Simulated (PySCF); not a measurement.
# The cost of calculations on C9H9ClOSi

C9H9ClOSi (SMILES Cc1cc2c(Cl)coc2cc1[SiH3]) has 21 atoms, and is taken here as neutral and with spin multiplicity 1. A run at the PBE0/def2-SVP level (221 basis functions) needed 22 s in PySCF, on 1 thread of an Arm Neoverse V1. Every run below took under a minute.

Neighbour distances include: C–Cl 1.71 Å, Si–C 1.89 Å, C–O 1.35 to 1.36 Å, C–C 1.36 to 1.50 Å. NMR calculation, run with PySCF 2.14.0 (with in-house routines). Settings: 6-31G* (194 functions); density fitting. B97-2 took 40 s on 1 thread of an Arm Neoverse V1. Result: mean C shielding 83.3 ppm, mean H shielding 27.62 ppm, HOMO–LUMO gap 5.39 eV.

The geometry is the same as above. Single point, run with PySCF 2.14.0 (with in-house routines). Settings: def2-SVP (221 functions); density fitting. PBE0 took 22 s on 1 thread of an Arm Neoverse V1. Result: energy −1171.97588 hartree, HOMO–LUMO gap 5.59 eV, dipole 0.30 D.

Times are wall-clock times, each measured once on a shared host, where other jobs can slow it. Results belong to these settings; their convergence is not shown here.
